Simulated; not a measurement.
# CH5ClOSn: results and run times by method

CH5ClOSn (SMILES O[CH](Cl)[SnH3]) has 9 atoms, and is taken here as neutral and with spin multiplicity 1. A run at the CCSD(T)/def2-TZVPP level (224 basis functions) needed 2.5 min, on 4 threads of an Arm Neoverse V1. Every run below took under five minutes.

Neighbour distances include: Sn–C 2.17 Å, C–Cl 1.82 Å, C–O 1.38 Å, Sn–H 1.70 to 1.71 Å. Single points, run with an electronic-structure code. Settings: core potential. Each one ran with 4 threads of an Arm Neoverse V1.

| Method | Basis | Energy (hartree) | Correlation energy (hartree) | HOMO–LUMO gap (eV) | Dipole (D) | Wall time | Notes |
| --- | --- | --- | --- | --- | --- | --- | --- |
| LDA | def2-TZVPP (224 functions) | −788.11155 | – | 5.31 | – | 1.1 s |  |
| BLYP-D4 | def2-TZVPP (224 functions) | −790.78040 | – | 5.34 | – | 1.9 s |  |
| B97M-V | def2-TZVPP (224 functions) | −790.72362 | – | 5.91 | – | 8.0 s |  |
| r²SCAN-D4 | def2-TZVPP (224 functions) | −790.85134 | – | 5.97 | 1.72 | 4.6 s | also forces |
| HSE06-D4 | def2-TZVPP (224 functions) | −790.57641 | – | 6.74 | – | 3.0 s |  |
| PBE0-D4 | def2-TZVPP (224 functions) | −790.59219 | – | 7.50 | – | 2.7 s |  |
| r²SCAN0-D4 | def2-TZVPP (224 functions) | −790.80371 | – | 7.89 | – | 5.0 s |  |
| PBE-QIDH | def2-TZVPP (224 functions) | −790.29059 | – | – | – | 5.5 s | 11 frozen orbitals |
| MP2 | def2-QZVPP (416 functions) | −789.73209 | −1.20318 | – | – | 16 s | 11 frozen orbitals |
| RPA@PBE | def2-TZVPP (224 functions) | −789.91896 | −1.46918 | – | – | 4.8 s | 11 frozen orbitals |
| CCSD(T) | def2-TZVPP (224 functions) | −789.51729 | −1.00836 | – | – | 2.5 min | 11 frozen orbitals |

With matching settings and hardware, PBE-QIDH/def2-TZVPP took about 4.8 times as long as LDA/def2-TZVPP, RPA@PBE/def2-TZVPP about 4.2 times and CCSD(T)/def2-TZVPP about 130 times. No ratio to LDA/def2-TZVPP is drawn for r²SCAN-D4/def2-TZVPP or MP2/def2-QZVPP, since the runs differ in settings.

The CCSD(T)/def2-TZVPP run was launched with `dft run in.yaml --threads 4 --pin off --events-out ev --progress --plain --max-ram 10444MiB`.

Times are wall-clock times, each measured once on a shared host, where other jobs can slow it. The times of the program are those of a development build of December 2026. Unless noted, its times include a search for a lower state from other starts. The results hold for the settings shown, and need not be converged.
